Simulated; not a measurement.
# How long does CCSD(T) take for Ti2N3H9O4?

Ti2N3H9O4 has 18 atoms, and is taken here as neutral and with spin multiplicity 1. A run at the CCSD(T)/def2-TZVPP level needed 66 s, on one NVIDIA H100 GPU and 4 threads of an AMD EPYC 7R13 (Zen 3). Every run below took under five minutes.

Neighbour distances include: Ti–Ti 3.32 Å, Ti–O 1.74 to 1.84 Å, Ti–N 1.87 to 1.97 Å, Ti–H 2.37 Å. Single points, computed with an electronic-structure code. Settings: def2-TZVPP. Hardware for each run: one NVIDIA H100 GPU and 4 threads of an AMD EPYC 7R13 (Zen 3).

| Method | Energy (hartree) | Dipole (D) | Wall time | Notes |
| --- | --- | --- | --- | --- |
| PBE-D4 | −2169.21887 | 3.35 | 2.8 s | also forces |
| r²SCAN-D4 | −2169.86106 | 3.39 | 3.0 s | also forces |
| B3LYP-D4 | −2170.19495 | 3.41 | 2.9 s | also forces |
| PBE0-D4 | −2169.21231 | 3.41 | 2.9 s | also forces |
| ωB97M-V | −2169.83475 | 3.35 | 5.0 s | also forces |
| PBE-QIDH | −2168.90504 | – | 3.9 s |  |
| MP2 | −2167.91948 | – | 2.4 s |  |
| CCSD(T) | −2168.05038 | – | 66 s |  |

No ratio to PBE-D4 is drawn for the higher levels, because of different settings or a GPU on a shared host.

Times are wall-clock times, each measured once on a host shared with other jobs, which makes it rough. Other jobs may have used the GPU too. The times of the program are those of a development build of December 2026. Unless noted, its times include a search for a lower state from other starts. Results belong to these settings; their convergence is not shown here.
